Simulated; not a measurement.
# WTe2 at 9 levels of theory: results, times and hardware

WTe2 has 3 atoms, and is taken here with a charge of +1 and with spin multiplicity 2. A run at the RPA@PBE/def2-TZVP level (140 basis functions) needed 6.5 s, on 4 threads of an Arm Neoverse V1, building on an earlier run. Every run below took under a minute.

Neighbour distances: W–Te 2.45 Å. Single points, computed with an electronic-structure code. Settings: def2-TZVP (140 functions); unrestricted; no search from other starts; core potential; started from an earlier run. Hardware for each run: 4 threads of an Arm Neoverse V1.

| Method | Energy (hartree) | Correlation energy (hartree) | Wall time | Notes |
| --- | --- | --- | --- | --- |
| LDA | −602.01307 | – | 1.4 s |  |
| PBE-D4 | −602.93356 | – | 3.2 s | also forces |
| r²SCAN-D4 | −603.13583 | – | 7.5 s |  |
| HF | −600.19952 | – | 2.8 s |  |
| B3LYP-D4 | −603.08699 | – | 4.6 s |  |
| CAM-B3LYP-D4 | −602.80077 | – | 11 s |  |
| PBE0-D4 | −602.89687 | – | 4.7 s |  |
| MP2 | −601.36201 | −1.16249 | 3.3 s | 8 frozen orbitals |
| RPA@PBE | −601.71701 | −1.64358 | 6.5 s | 8 frozen orbitals |

No ratio to PBE-D4 is drawn for the higher levels, since the runs differ in settings. ⟨S²⟩ of the unrestricted determinant reaches 3.22, against 0.75 for a pure spin state.

The RPA@PBE run was launched with `dft run in.yaml --threads 4 --pin off --events-out ev --progress --plain --max-ram 3916MiB`.

Each time is the wall time of a single run on a shared host, where other jobs can slow it. The times of the program are those of a development build of December 2026. Results belong to these settings; their convergence is not shown here.
